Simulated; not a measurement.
# C4H6F2O: results and run times by method

C4H6F2O (SMILES CC1COC1(F)F) has 13 atoms, and is taken here as neutral and with spin multiplicity 1. A run at the CCSD(T)/def2-SVP level (128 basis functions) finished in 30 s, on 2 threads of an Intel Xeon at 2.7 GHz. Every run below took under a minute.

Neighbour distances: C–F 1.36 Å, C–O 1.39 to 1.46 Å, C–C 1.52 to 1.54 Å, C–H 1.11 Å. Single points, run with an electronic-structure code. Each run used 2 threads of an Intel Xeon at 2.7 GHz.
- MP2 (def2-TZVPP, 301 functions; 7 frozen orbitals): 12 s; energy −430.25939 hartree, correlation energy −1.39524 hartree
- CCSD(T) (def2-SVP, 128 functions; 7 frozen orbitals): 30 s; energy −429.52713 hartree, correlation energy −1.17451 hartree

No cost ratio is given, since the runs differ in settings.

Another geometry was used too. Neighbour distances: C–F 1.35 Å, C–O 1.37 to 1.44 Å, C–C 1.52 to 1.54 Å, C–H 1.09 Å. Single point, computed with an electronic-structure code. Settings: def2-SVP (128 functions); no search from other starts. r²SCAN-D4 took 2.1 s on 2 threads of an Intel Xeon at 2.7 GHz. Result: energy −430.39252 hartree.

The CCSD(T)/def2-SVP run was launched with `dft run input.yaml --threads 2 --pin off --max-ram 4350MiB --events-out events.jsonl --progress --plain --runs-dir runs`.

Each time is the wall time of a single run on a shared host, where other jobs can slow it. The times of the program are those of a development build of December 2026. Unless noted, its times include a search for a lower state from other starts. The results hold for the settings shown, and need not be converged.
